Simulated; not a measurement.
# Timings for Zn48NO48: PBEsol and HSE06

The system is a supercell of composition Zn48NO48 with a charge of −1 per cell. A run at the HSE06 level (97 atoms, 1×1×1 shifted k mesh) needed 38 s, on one NVIDIA GB200 GPU and 8 threads of an Arm Neoverse V2. Every run below took under a minute.

Cell: 97 atoms, edges of 9.690, 11.189 and 10.429 Å, angles of 90°, 11.66 Å³ per atom. Single point with forces, populations and analysis of states, run with an electronic-structure code. Settings: plane waves to 420 eV with PAW; a 1×1×1 shifted k mesh; no spin polarisation; symmetry off. HSE06 took 38 s on one NVIDIA GB200 GPU and 8 threads of an Arm Neoverse V2. Result: gap 1.57 eV, largest force 0.218 eV/Å.

Starting cell: 97 atoms, edges of 9.690, 11.189 and 10.429 Å, angles of 90°, 11.66 Å³ per atom. Its atoms' positions may differ from those above. Relaxation of the atoms, run with an electronic-structure code. Further output: populations. Settings: plane waves to 420 eV with PAW; a 1×1×1 shifted k mesh; no spin polarisation; symmetry off. PBEsol took 8.4 s on one NVIDIA GB200 GPU and 8 threads of an Arm Neoverse V2. Result: gap 0.27 eV.

The HSE06 run was launched with `dft run in.yaml --threads 8 --pin off --max-ram 118750MiB --runs-dir r --events-out ev --progress --plain --backend cuda --devices 0, --max-vram 170GiB`.

Each time is the wall time of a single run on a host shared with other jobs, which makes it rough. Other jobs may have used the GPU too. The times of the program are those of a development build of December 2026. Gaps lie between the cell's highest filled and lowest empty level on the k mesh. Results belong to these settings; their convergence is not shown here.
